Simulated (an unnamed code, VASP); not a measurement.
# What r²SCAN cost for MgSiSe3

The system is a crystal of composition MgSiSe3. A relaxation of cell and atoms at the r²SCAN+rVV10 level (10 atoms, 4×4×4 k mesh) needed 1.9 h in VASP, with 1 MPI rank on an Intel Xeon.

Starting cell: 10 atoms, space group R-3, edges of 7.008 Å, angles of 54.1°, 20.98 Å³ per atom. Relaxation of cell and atoms, run with VASP 6.6.1. Settings: plane waves to 660 eV with PAW (Mg, Se, Si); a 4×4×4 k mesh; no spin polarisation. r²SCAN+rVV10 took 1.9 h with 1 MPI rank on an Intel Xeon. Result: relaxed volume 21.01 Å³/atom, gap 1.21 eV.

The time of r²SCAN+rVV10 includes a first relaxation with PBE, which took 8.8 min.

Starting cell: 10 atoms, space group R-3, edges of 7.506 Å, angles of 53°, 25.02 Å³ per atom. Relaxation of cell and atoms, computed with the unnamed code. Settings: plane waves to 420 eV with PAW; a 4×4×4 k mesh; no spin polarisation; PBEsol. Result: relaxed volume 20.98 Å³/atom, gap 0.87 eV.

Each step of the r²SCAN+rVV10 run was launched with `mpirun -np 1 vasp_std > vasp.out`.

Each time is the wall time of a single run on a host shared with other jobs, which makes it rough. Gaps are read on the k mesh, which can miss the band edges. Results belong to these settings; their convergence is not shown here.
